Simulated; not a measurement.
Timings for Sn7Ge7H20: PBE, PBE0 and more

Sn7Ge7H20 has 34 atoms, and is taken here as neutral and with spin multiplicity 3, which need not be its ground state. A run at the PBE0-D4/def2-SVP level (506 basis functions) finished in 16 s, on one NVIDIA H100 GPU and 2 threads of an AMD EPYC 7R13 (Zen 3). Every run below took under a minute.

Neighbour distances include: Sn–Sn 2.79 to 2.80 Å, Sn–Ge 2.62 Å, Ge–Ge 2.43 to 2.44 Å, Sn–H 1.72 to 1.73 Å. Single points, run with an electronic-structure code. Settings: def2-SVP (506 functions); unrestricted; no search from other starts; density fitting; core potential. Each run used one NVIDIA H100 GPU and 2 threads of an AMD EPYC 7R13 (Zen 3).

Method   Energy (hartree)  Dipole (D)  Wall time  Notes
PBE-D4   −16047.24028      –           11 s       started from an earlier run
RPBE     −16049.11894      0.85        14 s       also forces
PBE0-D4  −16047.70851      –           16 s

No ratio to PBE-D4 is drawn for PBE0-D4, since the runs differ in settings.

The PBE0-D4 run was launched with:
    dft run in.yaml --threads 2 --pin off --events-out ev --progress --plain --max-ram 22528MiB --backend cuda --devices 0, --max-vram 18GiB

Each time is the wall time of a single run on a host shared with other jobs, which makes it rough. Other jobs may have used the GPU too. The times of the program are those of a development build of December 2026. Results belong to these settings; their convergence is not shown here.
